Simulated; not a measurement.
# How long does RPA@PBE take for In6Sb4Br6?

In6Sb4Br6 has 16 atoms, and is taken here as neutral and with spin multiplicity 1. A run at the RPA@PBE/def2-SVP level (452 basis functions) finished in 15 s, on one NVIDIA H100 GPU and 2 threads of an AMD EPYC 7R13 (Zen 3), building on an earlier run. Every run below took under a minute.

Neighbour distances: Sb–Sb 2.87 to 3.14 Å, In–Sb 2.83 to 3.51 Å, In–In 3.36 Å, In–Br 2.57 to 3.04 Å. Single points, computed with an electronic-structure code. Settings: no search from other starts; core potential; started from an earlier run. Each run used one NVIDIA H100 GPU and 2 threads of an AMD EPYC 7R13 (Zen 3).

| Method | Basis | Energy (hartree) | Correlation energy (hartree) | HOMO–LUMO gap (eV) | Wall time | Notes |
| --- | --- | --- | --- | --- | --- | --- |
| PBE-D4 | def2-TZVP (788 functions) | −17545.33546 | – | 1.66 | 6.0 s | density fitting |
| r²SCAN-D4 | def2-SVP (452 functions) | −17546.41250 | – | 1.88 | 4.7 s | density fitting |
| HF | def2-SVP (452 functions) | −17525.57076 | – | 6.71 | 3.6 s | density fitting |
| PBE0-D4 | def2-SVP (452 functions) | −17543.94435 | – | 2.87 | 6.0 s | density fitting |
| MP2 | def2-SVP (452 functions) | −17527.93644 | −2.36522 | – | 12 s | 94 frozen orbitals |
| RPA@PBE | def2-SVP (452 functions) | −17528.84697 | −3.51338 | – | 15 s | 94 frozen orbitals |

No ratio to PBE-D4/def2-TZVP is drawn for the higher levels, since the runs differ in settings. A busy host probably lengthened the runs of r²SCAN-D4/def2-SVP, HF/def2-SVP and PBE0-D4/def2-SVP.

The RPA@PBE/def2-SVP run was launched with `dft run in.yaml --threads 2 --pin off --events-out ev --progress --plain --max-ram 22528MiB --backend cuda --devices 0, --max-vram 18GiB`.

Each time is the wall time of a single run on a shared host, where other jobs can slow it. Other jobs may have used the GPU too. The program was a development build of December 2026, and later builds may differ in speed. Results belong to these settings; their convergence is not shown here.
